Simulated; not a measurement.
# Timings for Ba3Sc2Ag2Se2O5: PBE, r²SCAN and more

The system is a crystal of composition Ba3Sc2Ag2Se2O5. A relaxation of cell and atoms at the r²SCAN level (14 atoms, 10×10×10 k mesh) needed 11 min, on 4 threads of an Intel Xeon Platinum 8488C (Sapphire Rapids).

Starting cell: 14 atoms, space group I4/mmm, edges of 14.834 Å, angles of 163.6°, 163.6° and 23.3°, 18.68 Å³ per atom. Relaxations of cell and atoms, run with an electronic-structure code. Settings: a 10×10×10 k mesh; no spin polarisation. Hardware for each run: 4 threads of an Intel Xeon Platinum 8488C (Sapphire Rapids).
- PBE-D3(BJ) (plane waves to 420 eV with PAW): 6.0 min; relaxed volume 18.00 Å³/atom, gap 1.56 eV
- PBEsol (plane waves to 420 eV with PAW): 5.6 min; relaxed volume 17.72 Å³/atom, gap 1.47 eV
- r²SCAN (plane waves to 500 eV with PAW): 11 min; relaxed volume 18.38 Å³/atom, gap 1.92 eV

No ratio to PBE-D3(BJ) is drawn for r²SCAN, since the runs differ in settings.

The r²SCAN run was launched with `dft run input.yaml --threads 4 --pin off --max-ram 10240MiB --backend cpu --events-out ev --progress --plain --runs-dir out`.

Times are wall-clock times, each measured once on a shared host, where other jobs can slow it. The program was a development build of December 2026, and later builds may differ in speed. Gaps are read on the k mesh, which can miss the band edges. The results hold for the settings shown, and need not be converged.
